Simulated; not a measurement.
# GeSiNH3Cl: results and run times by method

GeSiNH3Cl (SMILES [Cl][Ge]1[NH2+][SiH-]1) has 7 atoms, and is taken here as neutral and with spin multiplicity 2. A run at the r²SCAN-D4/def2-SVP level (97 basis functions) took 3.3 s, on 2 threads of an Arm Neoverse V2. Every run below took under ten seconds.

Neighbour distances include: Ge–Cl 2.20 Å, Ge–Si 2.47 Å, Ge–N 2.21 Å, Si–N 1.86 Å. Single points, run with an electronic-structure code. Settings: unrestricted. Each one ran with 2 threads of an Arm Neoverse V2.
- r²SCAN-D4 (def2-SVP, 97 functions; no search from other starts): 3.3 s; energy −2882.64403 hartree
- HF (STO-3G, 44 functions): 0.30 s; energy −2847.43014 hartree

No ratio is drawn from the two times, since the runs differ in settings.

The r²SCAN-D4/def2-SVP run was launched with `dft run input.yaml --threads 2 --pin off --max-ram 4350MiB --events-out events.jsonl --progress --plain --runs-dir runs`.

Each time is the wall time of a single run on a shared host, where other jobs can slow it. The times of the program are those of a development build of December 2026. Unless noted, its times include a search for a lower state from other starts. The results hold for the settings shown, and need not be converged.
